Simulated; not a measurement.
# What PBE and r²SCAN cost for VMo3S8

The system is a crystal of composition VMo3S8. A run at the r²SCAN level (12 atoms, 12×12×2 k mesh) needed 3.8 min, on 4 threads of an Arm Neoverse V2.

Cell: 12 atoms, space group P-3m1, edges of 3.190, 3.190 and 27.254 Å, angles of 90°, 90° and 120°, 20.02 Å³ per atom. Single points with forces and stress, computed with an electronic-structure code. Each one ran with 4 threads of an Arm Neoverse V2.

| Method | Basis | k mesh | Gap (eV) | Pressure (GPa) | Largest force (eV/Å) | Net moment (μB) | Wall time | Notes |
| --- | --- | --- | --- | --- | --- | --- | --- | --- |
| PBE | PAW, 420 eV | 6×6×1 | none | 0.0 | 0.037 | – | 1.7 s | no spin polarisation |
| r²SCAN | PAW, 500 eV | 12×12×2 | none | −0.5 | 0.232 | 0.88 | 3.8 min | spin-polarised; also bands on a path, DOS, populations and fields on a grid |

No ratio is drawn from the two times, since the runs differ in settings.

The r²SCAN run was launched with `dft run input.yaml --threads 4 --pin off --max-ram 8192MiB --backend cpu --events-out ev --progress --plain --runs-dir out`.

Times are wall-clock times, each measured once on a shared host, where other jobs can slow it. The times of the program are those of a development build of December 2026. With spin, its times can include a search for a lower state. Some runs may not have reached the lowest state. Results belong to these settings; their convergence is not shown here.
